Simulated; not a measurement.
How long does CCSD(T) take for C2H6ClFGe?

C2H6ClFGe (SMILES [CH3][Ge]([CH3])([F])[Cl]) has 11 atoms, and is taken here as neutral and with spin multiplicity 1. A run at the CCSD(T)/def2-TZVPP level (267 basis functions) needed 3.7 s, on one NVIDIA H100 GPU and 2 threads of an AMD EPYC 7R13 (Zen 3).

Neighbour distances: Ge–Cl 2.15 Å, Ge–F 1.74 Å, Ge–C 1.93 Å, C–H 1.09 Å. Single points, computed with an electronic-structure code.

Method     Basis                       Energy (hartree)  Correlation energy (hartree)  HOMO–LUMO gap (eV)  Dipole (D)  Wall time  Hardware                                            Notes
PBE-D4     def2-TZVPP (267 functions)  −2716.36668       –                             6.73                3.14        4.0 s      2 threads, AMD EPYC 7R13 (Zen 3)                    also forces
r²SCAN-D4  def2-TZVPP (267 functions)  −2716.94860       –                             7.48                3.25        7.5 s      2 threads, AMD EPYC 7R13 (Zen 3)                    also forces
B3LYP-D4   def2-TZVPP (267 functions)  −2717.15417       –                             8.48                3.25        9.5 s      2 threads, AMD EPYC 7R13 (Zen 3)                    also forces
PBE0-D4    def2-TZVPP (267 functions)  −2716.47418       –                             9.09                –           5.5 s      2 threads, AMD EPYC 7R13 (Zen 3)
ωB97M-V    def2-TZVPP (267 functions)  −2716.86269       –                             12.94               3.24        20 s       2 threads, AMD EPYC 7R13 (Zen 3)                    also forces
B2PLYP     def2-TZVPP (267 functions)  −2716.44805       –                             –                   –           9.5 s      2 threads, AMD EPYC 7R13 (Zen 3)                    17 frozen orbitals
MP2        def2-QZVPP (510 functions)  −2715.18205       −1.37739                      –                   –           3.5 s      1 × NVIDIA H100 + 2 threads, AMD EPYC 7R13 (Zen 3)  17 frozen orbitals
CCSD(T)    def2-TZVPP (267 functions)  −2714.86845       −1.12693                      –                   –           3.7 s      1 × NVIDIA H100 + 2 threads, AMD EPYC 7R13 (Zen 3)  17 frozen orbitals

On like hardware and at like settings, r²SCAN-D4/def2-TZVPP took about 1.9 times as long as PBE-D4/def2-TZVPP, and ωB97M-V/def2-TZVPP about 4.9 times. No ratio to PBE-D4/def2-TZVPP is drawn for some of the others, since the runs differ in hardware or settings.

Neighbour distances at the start: Ge–Cl 2.18 Å, Ge–F 1.76 Å, Ge–C 1.95 Å, C–H 1.11 Å. Geometry optimisation, run with an electronic-structure code. Settings: def2-TZVP (214 functions). PBE0-D4 took 10 s on one NVIDIA H100 GPU and 2 threads of an AMD EPYC 7R13 (Zen 3). Result: energy −2716.47191 hartree, dipole 3.27 D.

The CCSD(T)/def2-TZVPP run was launched with:
    dft run in.yaml --threads 2 --pin off --events-out ev --progress --plain --max-ram 22528MiB --backend cuda --devices 0, --max-vram 18GiB

Each time is the wall time of a single run on a shared host, where other jobs can slow it. Other jobs may have used the GPU too. The program was a development build of December 2026, and later builds may differ in speed. Unless noted, its times include a search for a lower state from other starts. Results belong to these settings; their convergence is not shown here.
